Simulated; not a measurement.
# InAl7Sb8 at 3 levels of theory: results, times and hardware

The system is a periodic cell of composition InAl7Sb8. A relaxation of cell and atoms at the r²SCAN level (16 atoms, 4×4×4 k mesh) took 2.1 min, on 8 threads of an Intel Xeon Platinum 8488C (Sapphire Rapids).

Starting cell: 16 atoms, space group P1, edges of 7.568, 7.568 and 8.738 Å, angles of 90°, 106.8° and 99.6°, 29.49 Å³ per atom. Relaxations of cell and atoms, computed with an electronic-structure code. Settings: a 4×4×4 k mesh; no spin polarisation.
- PBE (plane waves to 420 eV with PAW (an earlier set)): 1.8 min on 8 threads of an Arm Neoverse V2; relaxed volume 30.83 Å³/atom, gap 1.02 eV
- PBEsol (plane waves to 420 eV with PAW (an earlier set)): 98 s on 8 threads of an Arm Neoverse V2; relaxed volume 29.78 Å³/atom, gap 1.09 eV
- r²SCAN (plane waves to 500 eV with PAW (an earlier set)): 2.1 min on 8 threads of an Intel Xeon Platinum 8488C (Sapphire Rapids); relaxed volume 30.09 Å³/atom, gap 1.47 eV

No ratio to PBE is drawn for r²SCAN, since the runs differ in hardware and settings.

The r²SCAN run was launched with `dft run input.yaml --threads 8 --pin off --max-ram 22528MiB --backend cpu --events-out ev --progress --plain --runs-dir out`.

Times are wall-clock times, each measured once on a host shared with other jobs, which makes it rough. The times of the program are those of a development build of December 2026. Gaps are read on the k mesh, which can miss the band edges. Results belong to these settings; their convergence is not shown here.
